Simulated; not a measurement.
# The cost of calculations on Mg3BSn3N

The system is a crystal of composition Mg3BSn3N. A run at the r²SCAN level (8 atoms, 12×12×2 k mesh) finished in 66 s, on 1 thread of an Intel Xeon Platinum 8259CL (Cascade Lake). Every run below took under five minutes.

Cell: 8 atoms, space group P3m1, edges of 3.404, 3.404 and 15.064 Å, angles of 90°, 90° and 120°, 18.90 Å³ per atom. Single points with forces and stress, run with an electronic-structure code. Settings: no spin polarisation. Each run used 1 thread of an Intel Xeon Platinum 8259CL (Cascade Lake).

| Method | Basis | k mesh | Gap (eV) | Pressure (GPa) | Largest force (eV/Å) | Wall time |
| --- | --- | --- | --- | --- | --- | --- |
| PBE | PAW, 420 eV | 6×6×2 | none | 0.3 | 0.325 | 11 s |
| r²SCAN | PAW, 500 eV | 12×12×2 | none | −1.7 | 0.166 | 66 s |

No cost ratio is given, since the runs differ in settings.

The r²SCAN run was launched with `dft run input.yaml --threads 1 --pin off --max-ram 2560MiB --backend cpu --events-out ev --progress --plain --runs-dir out`.

Each time is the wall time of a single run on a host shared with other jobs, which makes it rough. The times of the program are those of a development build of December 2026. The results hold for the settings shown, and need not be converged.
